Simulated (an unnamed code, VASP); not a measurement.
# The cost of calculations on Zn8Al15CO32

The system is a supercell of composition Zn8Al15CO32. A run at the HSE06 level (56 atoms, 1×1×1 shifted k mesh) took 3.6 min in the unnamed code, on 7 threads of an Arm Neoverse V2.

Cell: 56 atoms, edges of 8.091 Å, angles of 90°, 9.46 Å³ per atom. Single points with forces, populations and analysis of states, computed with the unnamed code. Settings: a 1×1×1 shifted k mesh; spin-polarised; symmetry off. Each one ran with 7 threads of an Arm Neoverse V2.

| Method | Basis | Gap (eV) | Largest force (eV/Å) | Net moment (μB) | Wall time |
| --- | --- | --- | --- | --- | --- |
| r²SCAN | PAW, 500 eV | 3.09 | 0.189 | 1.00 | 43 s |
| HSE06 | PAW, 420 eV | 4.02 | 0.472 | 1.00 | 3.6 min |

No cost ratio is given, since the runs differ in settings.

The cell is the same as above. Single point with forces, stress, populations and fields on a grid, run with VASP 6.6.1. Settings: plane waves to 520 eV with PAW (Al, C, O, Zn); a 1×1×1 shifted k mesh; spin-polarised; symmetry off; PBEsol with 1 MPI rank on an Intel Xeon Platinum 8259CL (Cascade Lake). Result: gap 1.82 eV, pressure 1.6 GPa, largest force 0.210 eV/Å, net moment 1.00 μB.

The HSE06 run was launched with `dft run in.yaml --threads 7 --pin off --max-ram 13300MiB --runs-dir r --events-out ev --progress --plain`.

Each time is the wall time of a single run on a host shared with other jobs, which makes it rough. The times of the unnamed code are those of a development build of December 2026. With spin, its times can include a search for a lower state. Gaps lie between the cell's highest filled and lowest empty level on the k mesh. The 1×1×1 mesh is coarse, and a denser one would cost more. Results belong to these settings; their convergence is not shown here.
